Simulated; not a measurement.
# C5H7BO at 2 levels of theory: results, times and hardware

C5H7BO (SMILES BC=CC=CC=O) has 14 atoms, and is taken here as neutral and with spin multiplicity 1. A run at the r²SCAN-D4/def2-SVP level (133 basis functions) took 4.2 s, on 2 threads of an Intel Xeon at 2.5 GHz (Skylake/Cascade Lake).

Neighbour distances include: C–O 1.21 Å, C–C 1.35 to 1.45 Å, B–C 1.54 Å, C–H 1.08 to 1.11 Å. Single points, computed with an electronic-structure code. Each run used 2 threads of an Intel Xeon at 2.5 GHz (Skylake/Cascade Lake).
- r²SCAN-D4 (def2-SVP, 133 functions; no search from other starts): 4.2 s; energy −294.35226 hartree, HOMO–LUMO gap 2.31 eV
- HF (STO-3G, 42 functions): 0.59 s; energy −289.19645 hartree

No cost ratio is given, since the runs differ in settings.

The r²SCAN-D4/def2-SVP run was launched with `dft run input.yaml --threads 2 --pin off --max-ram 5220MiB --events-out events.jsonl --progress --plain --runs-dir runs`.

Times are wall-clock times, each measured once on a shared host, where other jobs can slow it. The times of the program are those of a development build of December 2026. Unless noted, its times include a search for a lower state from other starts. Results belong to these settings; their convergence is not shown here.
